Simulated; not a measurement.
# The cost of calculations on BGeSiH6Br

BGeSiH6Br (SMILES [BH2][GeH2][SiH2]Br) has 10 atoms, and is taken here as neutral and with spin multiplicity 1. A run at the CCSD(T)/def2-SVP level (126 basis functions) took 23 s, on 2 threads of an Arm Neoverse V1. Every run below took under a minute.

Neighbour distances include: Si–Br 2.25 Å, Ge–Si 2.41 Å, B–Ge 2.05 Å, Ge–H 1.54 Å. Single points, run with an electronic-structure code. Each run used 2 threads of an Arm Neoverse V1.
- MP2 (def2-TZVPP, 253 functions; 24 frozen orbitals): 9.3 s; energy −4965.68923 hartree, correlation energy −0.75876 hartree
- CCSD(T) (def2-SVP, 126 functions; 24 frozen orbitals): 23 s; energy −4964.92220 hartree, correlation energy −0.70473 hartree

No ratio is drawn from the two times, since the runs differ in settings.

Another geometry was used too. Neighbour distances include: Si–Br 2.23 Å, Ge–Si 2.34 Å, B–Ge 1.99 Å, Ge–H 1.51 Å. Single point, computed with an electronic-structure code. Settings: def2-SVP (126 functions); no search from other starts. r²SCAN-D4 took 2.4 s on 2 threads of an Arm Neoverse V1. Result: energy −4968.36394 hartree, HOMO–LUMO gap 3.62 eV.

The CCSD(T)/def2-SVP run was launched with `dft run input.yaml --threads 2 --pin off --max-ram 5220MiB --events-out events.jsonl --progress --plain --runs-dir runs`.

Each time is the wall time of a single run on a shared host, where other jobs can slow it. The times of the program are those of a development build of December 2026. Unless noted, its times include a search for a lower state from other starts. The results hold for the settings shown, and need not be converged.
